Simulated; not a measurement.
# What PBE and CCSD(T) cost for CH4Si2

CH4Si2 has 7 atoms, and is taken here as neutral and with spin multiplicity 1. A run at the CCSD(T)/def2-TZVPP level (171 basis functions) took 20 s, on 2 threads of an Arm Neoverse V2. Every run below took under five minutes.

Neighbour distances: Si–C 1.64 to 1.82 Å, Si–H 1.48 to 1.49 Å. Single points, computed with an electronic-structure code. Settings: def2-TZVPP (171 functions). Each run used 2 threads of an Arm Neoverse V2.

| Method | Energy (hartree) | Correlation energy (hartree) | HOMO–LUMO gap (eV) | Wall time | Notes |
| --- | --- | --- | --- | --- | --- |
| PBE-D4 | −619.03740 | – | – | 1.4 s |  |
| r²SCAN-D4 | −619.30715 | – | – | 3.4 s |  |
| B3LYP-D4 | −619.44142 | – | – | 2.1 s |  |
| PBE0-D4 | −619.08776 | – | 3.75 | 2.1 s |  |
| ωB97M-V | −619.31315 | – | – | 7.5 s |  |
| CCSD(T) | −618.40836 | −0.46807 | – | 20 s | 11 frozen orbitals |

At the same numerical settings on the same kind of machine, r²SCAN-D4 took about 2.3 times as long as PBE-D4, ωB97M-V about 5.2 times and CCSD(T) about 13 times.

Neighbour distances at the start: Si–C 1.66 to 1.84 Å, Si–H 1.50 to 1.51 Å. Geometry optimisations, run with an electronic-structure code. Settings: def2-TZVP (129 functions).

| Method | Energy (hartree) | Correlation energy (hartree) | Dipole (D) | Wall time | Hardware |
| --- | --- | --- | --- | --- | --- |
| HF | −618.01931 | – | 1.33 | 58 s | 1 thread, Arm Neoverse V2 |
| MP2 | −618.33458 | −0.39892 | – | 66 s | 1 thread, Intel Xeon 6975P-C (Granite Rapids) |

No ratio is drawn from the two times, since the runs differ in hardware.

The CCSD(T)/def2-TZVPP run was launched with `dft run in.yaml --threads 2 --pin off --events-out ev --progress --plain --max-ram 4352MiB`.

Each time is the wall time of a single run on a host shared with other jobs, which makes it rough. The times of the program are those of a development build of December 2026. Unless noted, its times include a search for a lower state from other starts. The results hold for the settings shown, and need not be converged.
